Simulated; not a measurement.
C10H15B: results and run times by method

C10H15B has 26 atoms, and is taken here with a charge of −1 and with spin multiplicity 2. A run at the B3LYP-D4/def2-TZVP level (431 basis functions) needed 54 s, on 4 threads of an Arm Neoverse V1, building on an earlier run. Every run below took under a minute.

Neighbour distances: C–C 1.40 to 1.53 Å, B–C 1.57 to 1.58 Å, C–H 1.10 to 1.12 Å. Single points, computed with an electronic-structure code. Settings: def2-TZVP (431 functions); unrestricted; no search from other starts. Each one ran with 4 threads of an Arm Neoverse V1.

Method    Energy (hartree)  Wall time  Notes
PBE-D4    −414.54033        18 s       started from an earlier run
B3LYP-D4  −415.14899        54 s       started from an earlier run
PBE0-D4   −414.59426        53 s

No ratio to PBE-D4 is drawn for B3LYP-D4 or PBE0-D4, because of different settings or a start from an earlier run. The highest filled level lies above zero in at least one run, where the extra charge is then held only by the finite basis.

The B3LYP-D4 run was launched with:
    dft run in.yaml --threads 4 --pin off --events-out ev --progress --plain --max-ram 6963MiB

Times are wall-clock times, each measured once on a host shared with other jobs, which makes it rough. The times of the program are those of a development build of December 2026. Results belong to these settings; their convergence is not shown here.
